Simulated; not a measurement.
What PBE and RPA@PBE cost for Mo3Te6

Mo3Te6 has 9 atoms, and is taken here as neutral and with spin multiplicity 3, which need not be its ground state. A run at the RPA@PBE/def2-TZVP level (420 basis functions) finished in 11 s, on one NVIDIA H100 GPU and 2 threads of an AMD EPYC 7R13 (Zen 3), building on an earlier run. Every run below took under a minute.

Neighbour distances: Te–Te 2.79 Å, Mo–Te 2.48 to 3.51 Å, Mo–Mo 2.21 to 2.97 Å. Single points, computed with an electronic-structure code. Settings: def2-TZVP (420 functions); unrestricted; no search from other starts; core potential; started from an earlier run. Each one ran with one NVIDIA H100 GPU and 2 threads of an AMD EPYC 7R13 (Zen 3).

Method      Energy (hartree)  Correlation energy (hartree)  Wall time  Notes
PBE-D4      −1813.35248       –                             3.8 s      density fitting
r²SCAN-D4   −1813.97974       –                             6.0 s      density fitting
BHLYP-D4    −1812.46082       –                             23 s       density fitting
PBE0-D4     −1813.25864       –                             6.0 s      density fitting
r²SCANh-D4  −1813.82658       –                             7.5 s      density fitting
MP2         −1808.93985       −4.04458                      15 s       24 frozen orbitals
RPA@PBE     −1809.99313       −5.40580                      11 s       24 frozen orbitals

No ratio to PBE-D4 is drawn for the higher levels, because of different settings or a start from an earlier run. ⟨S²⟩ of the unrestricted determinant reaches 6.15, against 2.00 for a pure spin state. A busy host probably lengthened the run of BHLYP-D4.

The RPA@PBE run was launched with:
    dft run in.yaml --threads 2 --pin off --events-out ev --progress --plain --max-ram 20480MiB --backend cuda --devices 0, --max-vram 18GiB

Times are wall-clock times, each measured once on a shared host, where other jobs can slow it. Other jobs may have used the GPU too. The times of the program are those of a development build of December 2026. Results belong to these settings; their convergence is not shown here.
